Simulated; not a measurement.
# What r²SCAN and CCSD(T) cost for C4H4BrN

C4H4BrN (SMILES BrC1=CCC=N1) has 10 atoms, and is taken here as neutral and with spin multiplicity 1. A run at the CCSD(T)/def2-SVP level (122 basis functions) finished in 30 s, on 2 threads of an Intel Xeon at 2.7 GHz. Every run below took under a minute.

Neighbour distances: C–Br 1.87 Å, C–N 1.28 to 1.40 Å, C–C 1.35 to 1.50 Å, C–H 1.09 to 1.11 Å. Single points, computed with an electronic-structure code. Each one ran with 2 threads of an Intel Xeon at 2.7 GHz.
- MP2 (def2-TZVPP, 259 functions; 14 frozen orbitals): 14 s; energy −2781.80557 hartree, correlation energy −1.10807 hartree
- CCSD(T) (def2-SVP, 122 functions; 14 frozen orbitals): 30 s; energy −2781.12877 hartree, correlation energy −0.98211 hartree

No cost ratio is given, since the runs differ in settings.

Another geometry was used too. Neighbour distances: C–Br 1.87 Å, C–N 1.28 to 1.39 Å, C–C 1.34 to 1.50 Å, C–H 1.07 to 1.09 Å. Single point, run with an electronic-structure code. Settings: def2-SVP (122 functions); no search from other starts. r²SCAN-D4 took 3.6 s on 2 threads of an Intel Xeon at 2.7 GHz. Result: energy −2783.10221 hartree.

The CCSD(T)/def2-SVP run was launched with `dft run input.yaml --threads 2 --pin off --max-ram 4350MiB --events-out events.jsonl --progress --plain --runs-dir runs`.

Times are wall-clock times, each measured once on a shared host, where other jobs can slow it. The program was a development build of December 2026, and later builds may differ in speed. Unless noted, its times include a search for a lower state from other starts. Results belong to these settings; their convergence is not shown here.
